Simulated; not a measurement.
How long does CCSD(T) take for CH6B2Si?

CH6B2Si has 10 atoms, and is taken here as neutral and with spin multiplicity 1. A run at the CCSD(T)/def2-TZVPP level (219 basis functions) finished in 55 s, on 2 threads of an AMD EPYC 7B13 (Zen 3).

Neighbour distances include: Si–C 1.87 Å, B–Si 1.90 to 2.10 Å, B–C 1.59 Å, B–B 1.69 Å. Single points, computed with an electronic-structure code. Each run used 2 threads of an AMD EPYC 7B13 (Zen 3).

Method     Basis                       Energy (hartree)  Correlation energy (hartree)  HOMO–LUMO gap (eV)  Dipole (D)  Wall time  Notes
LDA        def2-TZVPP (219 functions)  −378.76985        –                             3.39                –           1.5 s
revPBE-D4  def2-TZVPP (219 functions)  −380.83210        –                             3.44                –           2.2 s
B97M-V     def2-TZVPP (219 functions)  −380.84956        –                             3.75                –           8.0 s
r²SCAN-D4  def2-TZVPP (219 functions)  −380.80726        –                             3.73                1.03        5.0 s      also forces
HSE06-D4   def2-TZVPP (219 functions)  −380.63946        –                             4.37                –           3.1 s
PBE0-D4    def2-TZVPP (219 functions)  −380.65313        –                             5.13                –           3.0 s
ωB97X-V    def2-TZVPP (219 functions)  −380.81791        –                             9.23                –           7.0 s
B2PLYP     def2-TZVPP (219 functions)  −380.66933        –                             –                   –           6.5 s      8 frozen orbitals
MP2        def2-QZVPP (421 functions)  −380.18319        −0.55282                      –                   –           29 s       8 frozen orbitals
RPA@PBE    def2-TZVPP (219 functions)  −380.49962        −0.92311                      –                   –           5.5 s      8 frozen orbitals
CCSD(T)    def2-TZVPP (219 functions)  −380.20765        −0.59026                      –                   –           55 s       8 frozen orbitals

With matching settings and hardware, B2PLYP/def2-TZVPP took about 4.5 times as long as LDA/def2-TZVPP, RPA@PBE/def2-TZVPP about 3.8 times and CCSD(T)/def2-TZVPP about 37 times. No ratio to LDA/def2-TZVPP is drawn for r²SCAN-D4/def2-TZVPP or MP2/def2-QZVPP, since the runs differ in settings.

The CCSD(T)/def2-TZVPP run was launched with:
    dft run in.yaml --threads 2 --pin off --events-out ev --progress --plain --max-ram 4352MiB

Each time is the wall time of a single run on a shared host, where other jobs can slow it. The times of the program are those of a development build of December 2026. Unless noted, its times include a search for a lower state from other starts. Results belong to these settings; their convergence is not shown here.
